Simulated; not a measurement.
# What PBE and CCSDT(Q) cost for CHBP

CHBP has 4 atoms, and is taken here as neutral and with spin multiplicity 2. A run at the CCSDT(Q)/cc-pVDZ level (51 basis functions) needed 1.9 min, on 1 thread of an Arm Neoverse V1. Every run below took under five minutes.

Neighbour distances: B–P 1.82 Å, B–C 1.39 Å, C–H 1.07 Å. Single points, computed with an electronic-structure code. Settings: cc-pVDZ (51 functions). Each one ran with 1 thread of an Arm Neoverse V1.

| Method | Energy (hartree) | Correlation energy (hartree) | Dipole (D) | Wall time | Notes |
| --- | --- | --- | --- | --- | --- |
| LDA | −402.83988 | – | – | 3.4 s | unrestricted |
| PBE | −404.50813 | – | – | 10 s | unrestricted |
| r²SCAN | −404.69011 | – | 1.08 | 13 s | unrestricted; also forces |
| HF | −403.75704 | – | – | 2.1 s | unrestricted |
| B3LYP | −404.77567 | – | – | 5.0 s | unrestricted |
| CAM-B3LYP | −404.70993 | – | – | 7.0 s | unrestricted |
| PBE0 | −404.53779 | – | 0.91 | 6.5 s | unrestricted; also forces |
| B2PLYP | −404.54622 | – | – | 12 s | 7 frozen orbitals; unrestricted |
| RPA@PBE | −404.21757 | −0.53564 | – | 12 s | 7 frozen orbitals; unrestricted |
| MRCISD+Q(9,9) | −404.07693 | – | – | 20 s | frozen core; restricted open-shell |
| BCCD | −404.05167 | −0.29466 | – | 1.5 s | 7 frozen orbitals; unrestricted; no search from other starts; density fitting |
| CCSDT(Q) | −404.08094 | −0.32390 | – | 1.9 min | 7 frozen orbitals; unrestricted |

No ratio to PBE is drawn for the higher levels, because of different settings or searches for a lower state. ⟨S²⟩ of the unrestricted determinant reaches 1.76, against 0.75 for a pure spin state. The T1 diagnostic reaches 0.098, so coupled cluster is less dependable here than usual.

The CCSDT(Q) run was launched with `dft run in.yaml --threads 1 --pin off --events-out ev --progress --plain --max-ram 2393MiB`.

Times are wall-clock times, each measured once on a host shared with other jobs, which makes it rough. The times of the program are those of a development build of December 2026. Unless noted, its times include a search for a lower state from other starts. Results belong to these settings; their convergence is not shown here.
